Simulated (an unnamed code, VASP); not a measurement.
Na2Ta2AlSi at 2 levels of theory: results, times and hardware

The system is a crystal of composition Na2Ta2AlSi. A run at the r²SCAN level (6 atoms, 10×10×4 k mesh) took 11 min in VASP, with 1 MPI rank on an AMD EPYC (Zen 5).

Starting cell: 6 atoms, space group P-4m2, edges of 3.396, 3.396 and 9.301 Å, angles of 90°, 17.88 Å³ per atom. Relaxation of cell and atoms, computed with the unnamed code. Settings: plane waves to 420 eV with PAW; a 5×5×2 k mesh; no spin polarisation; PBE. Result: relaxed volume 23.62 Å³/atom, no gap.

Another cell: 6 atoms, space group P-4m2, edges of 3.539, 3.539 and 11.318 Å, angles of 90°, 23.63 Å³ per atom. Single point with forces and stress, computed with VASP 6.6.1. Settings: plane waves to 550 eV with PAW (Al, Na_pv, Si, Ta_pv); a 10×10×4 k mesh; no spin polarisation. r²SCAN took 11 min with 1 MPI rank on an AMD EPYC (Zen 5). Result: no gap, pressure −0.9 GPa, largest force 0.349 eV/Å.

The time of r²SCAN includes a first step with PBE, which took 2.5 min.

Each step of the r²SCAN run was launched with:
    mpirun -np 1 vasp_std > vasp.out

Times are wall-clock times, each measured once on a host shared with other jobs, which makes it rough. The unnamed code was a development build of December 2026. Results belong to these settings; their convergence is not shown here.
